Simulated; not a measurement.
# CH8AlBSi at 2 levels of theory: results, times and hardware

CH8AlBSi has 12 atoms, and is taken here with a charge of −1 and with spin multiplicity 2. A run at the BCCD(T)/cc-pVDZ level (104 basis functions) finished in 1.7 min, on 2 threads of an Arm Neoverse V1. Every run below took under five minutes.

Neighbour distances include: Al–Si 2.46 Å, B–Si 1.99 Å, B–C 1.56 Å, Si–H 1.49 Å. Single points, computed with an electronic-structure code. Settings: unrestricted. Hardware for each run: 2 threads of an Arm Neoverse V1.

| Method | Basis | Energy (hartree) | Correlation energy (hartree) | Wall time | Notes |
| --- | --- | --- | --- | --- | --- |
| r²SCAN-D4 | x2c-TZVPPall (258 functions) | −600.69183 | – | 65 s |  |
| BCCD(T) | cc-pVDZ (104 functions) | −598.52488 | −0.50223 | 1.7 min | 12 frozen orbitals |

No ratio is drawn from the two times, since the runs differ in settings.

The BCCD(T)/cc-pVDZ run was launched with `dft run in.yaml --threads 2 --pin off --events-out ev --progress --plain --max-ram 4352MiB`.

Times are wall-clock times, each measured once on a shared host, where other jobs can slow it. The program was a development build of December 2026, and later builds may differ in speed. Unless noted, its times include a search for a lower state from other starts. Results belong to these settings; their convergence is not shown here.
